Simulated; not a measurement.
# How long does PBE0 take for C6H12N2Ni?

C6H12N2Ni has 21 atoms, and is taken here with a charge of −1 and with spin multiplicity 2. A run at the PBE0-D4/def2-TZVP level (365 basis functions) needed 72 s, on 4 threads of an AMD EPYC 7R13 (Zen 3).

Neighbour distances include: Ni–N 1.85 Å, Ni–C 1.93 Å, C–N 1.17 Å, C–C 1.45 Å. Single points, computed with an electronic-structure code. Settings: def2-TZVP (365 functions); unrestricted; no search from other starts. Each run used 4 threads of an AMD EPYC 7R13 (Zen 3).

| Method | Energy (hartree) | Wall time | Notes |
| --- | --- | --- | --- |
| PBE-D4 | −1853.12384 | 14 s | started from an earlier run |
| r²SCAN-D4 | −1853.56174 | 56 s | started from an earlier run |
| PBE0-D4 | −1853.09204 | 72 s |  |

No ratio to PBE-D4 is drawn for r²SCAN-D4 or PBE0-D4, because of different settings or a start from an earlier run. The highest filled level lies above zero in at least one run, where the extra charge is then held only by the finite basis.

The PBE0-D4 run was launched with `dft run in.yaml --threads 4 --pin off --events-out ev --progress --plain --max-ram 9574MiB`.

Each time is the wall time of a single run on a shared host, where other jobs can slow it. The program was a development build of December 2026, and later builds may differ in speed. The results hold for the settings shown, and need not be converged.
